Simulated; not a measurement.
What PBE and full CI cost for AlGeH

AlGeH has 3 atoms, and is taken here as neutral and with spin multiplicity 5, which need not be its ground state. A run at the full CI/cc-pVDZ level (50 basis functions) finished in 76 s, on one NVIDIA H100 GPU and 5 threads of an AMD EPYC 7R13 (Zen 3). Every run below took under five minutes.

Neighbour distances: Al–Ge 2.45 Å, Ge–H 1.69 Å. Single points, run with an electronic-structure code.

Method    Basis                   Energy (hartree)  Correlation energy (hartree)  Wall time  Hardware                                            Notes
PBE       cc-pVTZ (91 functions)  −2319.43507       –                             10 s       1 thread, AMD EPYC 7R13 (Zen 3)                     unrestricted
B97M-V    cc-pVTZ (91 functions)  −2319.42525       –                             36 s       1 thread, AMD EPYC 7R13 (Zen 3)                     unrestricted
r²SCAN    cc-pVTZ (91 functions)  −2319.85285       –                             23 s       1 thread, AMD EPYC 7R13 (Zen 3)                     unrestricted
HF        cc-pVTZ (91 functions)  −2317.77097       –                             4.7 s      1 thread, AMD EPYC 7R13 (Zen 3)                     unrestricted
B3LYP     cc-pVTZ (91 functions)  −2319.94249       –                             13 s       1 thread, AMD EPYC 7R13 (Zen 3)                     unrestricted
PBE0      cc-pVTZ (91 functions)  −2319.50872       –                             15 s       1 thread, AMD EPYC 7R13 (Zen 3)                     unrestricted
ωB97M-V   cc-pVTZ (91 functions)  −2319.73303       –                             46 s       1 thread, AMD EPYC 7R13 (Zen 3)                     unrestricted
B2PLYP    cc-pVTZ (91 functions)  −2319.34333       –                             12 s       1 thread, AMD EPYC 7R13 (Zen 3)                     19 frozen orbitals; unrestricted
RPA@PBE   cc-pVTZ (91 functions)  −2318.00175       −0.28106                      13 s       1 thread, AMD EPYC 7R13 (Zen 3)                     19 frozen orbitals; unrestricted
CCSD(T)   cc-pVTZ (91 functions)  −2317.90875       −0.13778                      38 s       1 thread, AMD EPYC 7R13 (Zen 3)                     19 frozen orbitals; unrestricted
CCSDT(Q)  cc-pVTZ (91 functions)  −2317.91030       −0.13933                      7.5 s      1 × NVIDIA H100 + 2 threads, AMD EPYC 7R13 (Zen 3)  19 frozen orbitals; unrestricted
CCSDTQ    cc-pVDZ (50 functions)  −2317.80662       −0.11637                      14 s       1 × NVIDIA H100 + 5 threads, AMD EPYC 7R13 (Zen 3)  19 frozen orbitals; unrestricted
full CI   cc-pVDZ (50 functions)  −2317.80632       –                             76 s       1 × NVIDIA H100 + 5 threads, AMD EPYC 7R13 (Zen 3)  19 frozen orbitals; restricted open-shell

No ratio to PBE/cc-pVTZ is drawn for the higher levels, because of different hardware or settings or searches for a lower state. CCSDT(Q)/cc-pVTZ lies 1.55 millihartree below CCSD(T)/cc-pVTZ.

The full CI/cc-pVDZ run was launched with:
    dft run in.yaml --threads 5 --pin off --events-out ev --progress --plain --max-ram 130560MiB --backend cuda --devices 0, --max-vram 75GiB

Each time is the wall time of a single run on a host shared with other jobs, which makes it rough. Other jobs may have used the GPU too. The times of the program are those of a development build of December 2026. Unless noted, its times include a search for a lower state from other starts. Results belong to these settings; their convergence is not shown here.
